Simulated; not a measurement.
# What PBE and RPA@PBE cost for MoN

MoN has 2 atoms, and is taken here with a charge of +1 and with spin multiplicity 7, which need not be its ground state. A run at the RPA@PBE/def2-TZVPP level (87 basis functions) took 21 s, on 1 thread of an AMD EPYC 7R13 (Zen 3). Every run below took under a minute.

Neighbour distances: Mo–N 1.83 Å. Single points, run with an electronic-structure code. Settings: unrestricted; core potential.

| Method | Basis | Energy (hartree) | Correlation energy (hartree) | Wall time | Hardware | Notes |
| --- | --- | --- | --- | --- | --- | --- |
| BLYP | def2-TZVPP (87 functions) | −122.40024 | – | 26 s | 1 thread, AMD EPYC 7R13 (Zen 3) |  |
| PBE | def2-TZVPP (87 functions) | −122.39332 | – | 21 s | 1 thread, AMD EPYC 7R13 (Zen 3) |  |
| r²SCAN | def2-TZVPP (87 functions) | −122.45245 | – | 51 s | 1 thread, AMD EPYC 7R13 (Zen 3) | also forces |
| HF | def2-TZVPP (87 functions) | −121.63732 | – | 6.0 s | 1 thread, AMD EPYC 7R13 (Zen 3) |  |
| B3LYP | def2-TZVPP (87 functions) | −122.45501 | – | 16 s | 1 thread, AMD EPYC 7R13 (Zen 3) |  |
| PBE0 | def2-TZVPP (87 functions) | −122.37014 | – | 11 s | 1 thread, AMD EPYC 7R13 (Zen 3) | also forces |
| ωB97M-V | def2-TZVPP (87 functions) | −122.32977 | – | 39 s | 1 thread, AMD EPYC 7R13 (Zen 3) | also forces |
| B2PLYP | def2-TZVPP (87 functions) | −122.21794 | – | 18 s | 1 thread, AMD EPYC 7R13 (Zen 3) | 5 frozen orbitals |
| B2PLYP | def2-QZVPP (138 functions) | −122.22696 | – | 14 s | 1 × NVIDIA H100 + 2 threads, AMD EPYC 7R13 (Zen 3) | 5 frozen orbitals |
| RPA@PBE | def2-TZVPP (87 functions) | −122.03000 | −0.42774 | 21 s | 1 thread, AMD EPYC 7R13 (Zen 3) | 5 frozen orbitals |
| CCSD(T) | def2-SVP (45 functions) | −121.87240 | −0.33065 | 29 s | 1 thread, Arm Neoverse V1 | no frozen orbitals; no search from other starts; also forces |

No ratio to PBE/def2-TZVPP is drawn for the higher levels, because of different hardware or settings or searches for a lower state. A busy host probably lengthened the run of B2PLYP/def2-QZVPP.

The RPA@PBE/def2-TZVPP run was launched with `dft run in.yaml --threads 1 --pin off --events-out ev --progress --plain --max-ram 4096MiB --backend cpu`.

Times are wall-clock times, each measured once on a host shared with other jobs, which makes it rough. Other jobs may have used the GPU too. The program was a development build of December 2026, and later builds may differ in speed. Unless noted, its times include a search for a lower state from other starts. The results hold for the settings shown, and need not be converged.
